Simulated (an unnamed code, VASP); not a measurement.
# K2NbAgS4 at 4 levels of theory: results, times and hardware

The system is a crystal of composition K2NbAgS4. A run at the HSE06 level (16 atoms, 2×2×2 k mesh) needed 1.9 min in the unnamed code, on 6 threads of an AMD EPYC 9R45 (Zen 5).

Cell: 16 atoms, space group Fddd, edges of 13.166, 11.746 and 7.276 Å, angles of 84.1°, 62.5° and 33.3°, 27.97 Å³ per atom. Single points with forces, stress, DOS, Bader charges, populations and fields on a grid, run with the unnamed code. Settings: no spin polarisation. Each run used 6 threads of an AMD EPYC 9R45 (Zen 5).

| Method | Basis | k mesh | Gap (eV) | Pressure (GPa) | Largest force (eV/Å) | Wall time | Notes |
| --- | --- | --- | --- | --- | --- | --- | --- |
| r²SCAN | PAW (an earlier set), 500 eV | 4×4×4 | 2.43 | 0.0 | 0.005 | 46 s | also bands on a path |
| HSE06 | PAW (an earlier set), 420 eV | 2×2×2 | 3.21 | −0.1 | 0.282 | 1.9 min | also bands on a path |
| PBE0 | PAW (an earlier set), 420 eV | 2×2×2 | 3.94 | −0.1 | 0.289 | 61 s |  |

No ratio to r²SCAN is drawn for HSE06 or PBE0, since the runs differ in settings.

Starting cell: 16 atoms, space group Fddd, edges of 13.106, 11.702 and 7.232 Å, angles of 84.1°, 62.6° and 33.3°, 27.62 Å³ per atom. Relaxation of cell and atoms, computed with the unnamed code. Settings: plane waves to 500 eV with PAW (an earlier set); a 4×4×4 k mesh; no spin polarisation. r²SCAN took 35 s on 6 threads of an AMD EPYC 9R45 (Zen 5). Result: relaxed volume 27.97 Å³/atom, gap 2.43 eV.

Another cell: 16 atoms, space group Fddd, edges of 13.118, 11.713 and 7.239 Å, angles of 84.1°, 62.6° and 33.3°, 27.70 Å³ per atom. Single point with forces and stress, run with VASP 6.6.1. Settings: plane waves to 520 eV with PAW (Ag, K_sv, Nb_sv, S); a 5×5×5 k mesh; no spin polarisation; LDA. Result: gap 2.11 eV, pressure −2.5 GPa, largest force 0.254 eV/Å.

The HSE06 run was launched with `dft run input.yaml --threads 6 --pin off --max-ram 14336MiB --backend cpu --events-out ev --progress --plain --runs-dir out`.

Times are wall-clock times, each measured once on a shared host, where other jobs can slow it. The times of the unnamed code are those of a development build of December 2026. Gaps are read on the k mesh, which can miss the band edges. The results hold for the settings shown, and need not be converged.
